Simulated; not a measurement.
# How long does CCSD(T) take for B2H2Se?

B2H2Se has 5 atoms, and is taken here as neutral and with spin multiplicity 1. A run at the CCSD(T)/def2-TZVPP level (138 basis functions) needed 55 s, on 2 threads of an Arm Neoverse V1. Every run below took under a minute.

Neighbour distances: B–Se 1.92 Å, B–B 1.57 Å, Se–H 1.50 Å. Single points, computed with an electronic-structure code. Settings: def2-TZVPP (138 functions). Each one ran with 2 threads of an Arm Neoverse V1.

| Method | Energy (hartree) | Correlation energy (hartree) | HOMO–LUMO gap (eV) | Wall time | Notes |
| --- | --- | --- | --- | --- | --- |
| PBE-D4 | −2451.76056 | – | – | 2.3 s |  |
| r²SCAN-D4 | −2452.14627 | – | – | 5.5 s |  |
| B3LYP-D4 | −2452.24263 | – | – | 2.9 s |  |
| PBE0-D4 | −2451.83326 | – | 2.02 | 2.8 s |  |
| ωB97M-V | −2452.01844 | – | – | 21 s |  |
| CCSD(T) | −2450.63246 | −0.54300 | – | 55 s | 11 frozen orbitals |

On like hardware and at like settings, r²SCAN-D4 took about 2.4 times as long as PBE-D4, ωB97M-V about 9.3 times and CCSD(T) about 24 times. The T1 diagnostic reaches 0.065, so coupled cluster is less dependable here than usual.

The CCSD(T) run was launched with `dft run in.yaml --threads 2 --pin off --events-out ev --progress --plain --max-ram 4352MiB`.

Times are wall-clock times, each measured once on a shared host, where other jobs can slow it. The times of the program are those of a development build of December 2026. Unless noted, its times include a search for a lower state from other starts. Results belong to these settings; their convergence is not shown here.
